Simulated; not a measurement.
How long does CCSD(T) take for Sb5?

Sb5 has 5 atoms, and is taken here with a charge of +1 and with spin multiplicity 1. A run at the CCSD(T)/def2-SVP level (130 basis functions) needed 2.3 min, on 4 threads of an AMD EPYC 7R43 (Zen 3), building on an earlier run. Every run below took under five minutes.

Neighbour distances: Sb–Sb 2.63 to 3.12 Å. Single points, computed with an electronic-structure code. Settings: no search from other starts; core potential; started from an earlier run. Hardware for each run: 4 threads of an AMD EPYC 7R43 (Zen 3).

Method     Basis                      Energy (hartree)  Correlation energy (hartree)  HOMO–LUMO gap (eV)  Wall time  Notes
PBE-D4     def2-TZVP (250 functions)  −1201.18868       –                             0.86                7.5 s      also forces
r²SCAN-D4  def2-TZVP (250 functions)  −1201.64224       –                             0.98                12 s
HF         def2-TZVP (250 functions)  −1196.17029       –                             5.73                18 s
BHLYP-D4   def2-TZVP (250 functions)  −1200.84510       –                             3.24                20 s
LC-ωPBE    def2-TZVP (250 functions)  −1201.23810       –                             5.56                12 s
PBE0-D4    def2-TZVP (250 functions)  −1201.21630       –                             2.06                20 s
MP2        def2-TZVP (250 functions)  −1197.90083       −1.73053                      –                   50 s       20 frozen orbitals
CCSD(T)    def2-SVP (130 functions)   −1196.75724       −0.62773                      –                   2.3 min    20 frozen orbitals

No ratio to PBE-D4/def2-TZVP is drawn for the higher levels, since the runs differ in settings.

The CCSD(T)/def2-SVP run was launched with:
    dft run in.yaml --threads 4 --pin off --events-out ev --progress --plain --max-ram 4787MiB

Times are wall-clock times, each measured once on a host shared with other jobs, which makes it rough. The program was a development build of December 2026, and later builds may differ in speed. Results belong to these settings; their convergence is not shown here.
